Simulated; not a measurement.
# Timings for C5H8BN: HF and r²SCAN

C5H8BN (SMILES BC1=CCC(N)=C1) has 15 atoms, and is taken here as neutral and with spin multiplicity 1. A run at the r²SCAN-D4/def2-SVP level (138 basis functions) took 10 s, on 2 threads of an Intel Xeon at 2.5 GHz (Skylake/Cascade Lake). Every run below took under a minute.

Neighbour distances include: C–N 1.38 Å, C–C 1.35 to 1.50 Å, B–C 1.53 Å, N–H 1.01 Å. Single points, run with an electronic-structure code. Hardware for each run: 2 threads of an Intel Xeon at 2.5 GHz (Skylake/Cascade Lake).

| Method | Basis | Energy (hartree) | HOMO–LUMO gap (eV) | Wall time | Notes |
| --- | --- | --- | --- | --- | --- |
| r²SCAN-D4 | def2-SVP (138 functions) | −274.52795 | 2.19 | 10 s | no search from other starts |
| HF | STO-3G (43 functions) | −269.72654 | – | 2.1 s |  |

No cost ratio is given, since the runs differ in settings. A busy host probably lengthened the run of HF/STO-3G.

The r²SCAN-D4/def2-SVP run was launched with `dft run input.yaml --threads 2 --pin off --max-ram 5220MiB --events-out events.jsonl --progress --plain --runs-dir runs`.

Times are wall-clock times, each measured once on a host shared with other jobs, which makes it rough. The program was a development build of December 2026, and later builds may differ in speed. Unless noted, its times include a search for a lower state from other starts. The results hold for the settings shown, and need not be converged.
